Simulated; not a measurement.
# How long does r²SCAN take for Sn4Bi2O?

The system is a crystal of composition Sn4Bi2O. A run at the r²SCAN level (7 atoms, 10×10×10 k mesh) needed 2.3 min, on 1 thread of an Arm Neoverse V2.

Cell: 7 atoms, space group I4/mmm, edges of 8.928 Å, angles of 148.4°, 148.4° and 45.3°, 27.83 Å³ per atom. Single points with forces and stress, run with an electronic-structure code. Settings: a 10×10×10 k mesh; no spin polarisation. Hardware for each run: 1 thread of an Arm Neoverse V2.

| Method | Basis | Gap (eV) | Pressure (GPa) | Largest force (eV/Å) | Wall time | Notes |
| --- | --- | --- | --- | --- | --- | --- |
| PBE | PAW, 420 eV | none | 0.0 | 0.003 | 5.3 min | also bands on a path, DOS, Bader charges, populations and fields on a grid |
| r²SCAN | PAW, 500 eV | none | −1.3 | 0.075 | 2.3 min |  |

No cost ratio is given, since the runs differ in settings.

The r²SCAN run was launched with `dft run input.yaml --threads 1 --pin off --max-ram 2560MiB --backend cpu --events-out ev --progress --plain --runs-dir out`.

Each time is the wall time of a single run on a shared host, where other jobs can slow it. The program was a development build of December 2026, and later builds may differ in speed. Results belong to these settings; their convergence is not shown here.
